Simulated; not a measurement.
# What PBE and CCSDT(Q) cost for SiAsH3

SiAsH3 has 5 atoms, and is taken here as neutral and with spin multiplicity 5, which need not be its ground state. A run at the CCSDT(Q)/cc-pVDZ level (60 basis functions) took 2.5 min, on 1 thread of an Intel Xeon at 2.5 GHz.

Neighbour distances: Si–As 2.34 Å, As–H 1.52 Å, Si–H 1.50 Å. Single points, computed with an electronic-structure code. Each run used 1 thread of an Intel Xeon at 2.5 GHz.

| Method | Basis | Energy (hartree) | Correlation energy (hartree) | Dipole (D) | Wall time | Notes |
| --- | --- | --- | --- | --- | --- | --- |
| PBE | cc-pVDZ (60 functions) | −2526.33674 | – | – | 15 s | unrestricted |
| r²SCAN | cc-pVDZ (60 functions) | −2526.79037 | – | 2.39 | 38 s | unrestricted; also forces |
| HF | cc-pVDZ (60 functions) | −2524.57235 | – | – | 43 s | unrestricted |
| B3LYP | cc-pVDZ (60 functions) | −2526.87975 | – | – | 22 s | unrestricted |
| BHLYP | cc-pVDZ (60 functions) | −2526.79690 | – | – | 25 s | unrestricted |
| HSE06 | cc-pVDZ (60 functions) | −2526.42604 | – | – | 31 s | unrestricted |
| B2PLYP | cc-pVDZ (60 functions) | −2526.25847 | – | – | 22 s | 19 frozen orbitals; unrestricted |
| MP2 | 6-31G* (60 functions) | −2524.58599 | −0.29857 | – | 24 s | 14 frozen orbitals; unrestricted; also forces |
| RPA@PBE | cc-pVDZ (60 functions) | −2524.88777 | −0.35770 | – | 37 s | 19 frozen orbitals; unrestricted |
| CCSD(T) | cc-pVDZ (60 functions) | −2524.77640 | −0.21428 | – | 85 s | 19 frozen orbitals; restricted open-shell; also forces |
| CCSDT(Q) | cc-pVDZ (60 functions) | −2524.77847 | −0.21127 | – | 2.5 min | 19 frozen orbitals; unrestricted |

No ratio to PBE/cc-pVDZ is drawn for the higher levels, because of different settings or searches for a lower state. Some correlated runs don't start from the lowest Hartree–Fock determinant. The T1 diagnostic reaches 0.052, so coupled cluster is less dependable here than usual. A busy host probably lengthened the run of HF/cc-pVDZ.

The CCSDT(Q)/cc-pVDZ run was launched with `dft run in.yaml --threads 1 --pin off --events-out ev --progress --plain --max-ram 2393MiB`.

Times are wall-clock times, each measured once on a shared host, where other jobs can slow it. The program was a development build of December 2026, and later builds may differ in speed. Unless noted, its times include a search for a lower state from other starts. Results belong to these settings; their convergence is not shown here.
